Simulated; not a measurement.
# The cost of calculations on AlSnSiH6

AlSnSiH6 has 9 atoms, and is taken here as neutral and with spin multiplicity 2. A run at the r²SCAN-D4/def2-SVP level (92 basis functions) took 3.6 s, on 2 threads of an Arm Neoverse V2.

Neighbour distances include: Al–Sn 2.63 Å, Al–Si 2.45 Å, Sn–H 1.99 to 2.01 Å, Si–H 1.48 to 1.49 Å. Single points, computed with an electronic-structure code. Settings: unrestricted. Each one ran with 2 threads of an Arm Neoverse V2.
- r²SCAN-D4 (def2-SVP, 92 functions; no search from other starts; core potential): 3.6 s; energy −749.63071 hartree
- HF (STO-3G, 51 functions): 0.60 s; energy −6491.28296 hartree

No ratio is drawn from the two times, since the runs differ in settings.

The r²SCAN-D4/def2-SVP run was launched with `dft run input.yaml --threads 2 --pin off --max-ram 4350MiB --events-out events.jsonl --progress --plain --runs-dir runs`.

Each time is the wall time of a single run on a shared host, where other jobs can slow it. The times of the program are those of a development build of December 2026. Unless noted, its times include a search for a lower state from other starts. The results hold for the settings shown, and need not be converged.
